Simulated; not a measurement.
Timings for Ga3H7O8: PBE, RPA@PBE and more

Ga3H7O8 has 18 atoms, and is taken here as neutral and with spin multiplicity 1. A run at the RPA@PBE/def2-SVP level (243 basis functions) needed 15 s, on 4 threads of an Arm Neoverse V1, building on an earlier run. Every run below took under a minute.

Neighbour distances: Ga–Ga 2.86 to 2.89 Å, Ga–O 1.79 to 2.04 Å, O–H 0.97 to 0.99 Å. Single points, run with an electronic-structure code. Settings: no search from other starts. Hardware for each run: 4 threads of an Arm Neoverse V1.

Method     Basis                      Energy (hartree)  Correlation energy (hartree)  HOMO–LUMO gap (eV)  Wall time  Notes
PBE-D4     def2-SVP (243 functions)   −6378.24738       –                             3.87                6.0 s      started from an earlier run
r²SCAN-D4  def2-TZVP (434 functions)  −6380.92017       –                             4.69                26 s       started from an earlier run
HF         STO-3G (101 functions)     −6297.75759       –                             13.33               1.6 s
PBE0-D4    def2-SVP (243 functions)   −6378.35752       –                             6.56                11 s       started from an earlier run
MP2        def2-SVP (243 functions)   −6374.03975       −2.16113                      –                   13 s       35 frozen orbitals; started from an earlier run
RPA@PBE    def2-SVP (243 functions)   −6374.82307       −3.11973                      –                   15 s       35 frozen orbitals; started from an earlier run

No ratio to PBE-D4/def2-SVP is drawn for the higher levels, because of different settings or a start from an earlier run.

The RPA@PBE/def2-SVP run was launched with:
    dft run in.yaml --threads 4 --pin off --events-out ev --progress --plain --max-ram 6963MiB

Each time is the wall time of a single run on a host shared with other jobs, which makes it rough. The program was a development build of December 2026, and later builds may differ in speed. Results belong to these settings; their convergence is not shown here.
